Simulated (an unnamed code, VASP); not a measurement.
# Timings for InGaN2: PBE, HSE06 and more

The system is a crystal of composition InGaN2. A run at the HSE06 level (8 atoms, 4×2×4 k mesh) finished in 64 s in the unnamed code, on 4 threads of an Arm Neoverse V2.

Cell: 8 atoms, space group Pmn2_1, edges of 3.339, 6.762 and 4.726 Å, angles of 90°, 13.34 Å³ per atom. Single points with forces, stress and bands on a path, run with the unnamed code. Settings: no spin polarisation. Each run used 4 threads of an Arm Neoverse V2.
- PBE (plane waves to 420 eV with PAW; 8×4×6 mesh; also fields on a grid): 13 s; gap 0.33 eV, pressure 4.9 GPa, largest force 0.057 eV/Å
- r²SCAN (plane waves to 500 eV with PAW; 8×4×6 mesh): 17 s; gap 0.65 eV, pressure 0.0 GPa, largest force 0.002 eV/Å
- HSE06 (plane waves to 420 eV with PAW; 4×2×4 mesh; also fields on a grid): 64 s; gap 1.39 eV, pressure −0.9 GPa, largest force 0.147 eV/Å
- PBE0 (plane waves to 420 eV with PAW; 4×2×4 mesh): 63 s; gap 2.07 eV, pressure −1.0 GPa, largest force 0.147 eV/Å

No ratio to PBE is drawn for r²SCAN, HSE06 or PBE0, since the runs differ in settings.

Starting cell: 8 atoms, space group Pmn2_1, edges of 3.377, 6.826 and 4.780 Å, angles of 90°, 13.77 Å³ per atom. Relaxation of cell and atoms, run with VASP 6.6.1. Settings: plane waves to 660 eV with PAW (Ga_d, In_d, N); an 8×4×6 k mesh; no spin polarisation; r²SCAN. Result: relaxed volume 13.40 Å³/atom, gap 0.64 eV.

The HSE06 run was launched with `dft run input.yaml --threads 4 --pin off --max-ram 6451MiB --backend cpu --events-out ev --progress --plain --runs-dir out`.

Each time is the wall time of a single run on a host shared with other jobs, which makes it rough. The times of the unnamed code are those of a development build of December 2026. Gaps are read on the k mesh, which can miss the band edges. The results hold for the settings shown, and need not be converged.
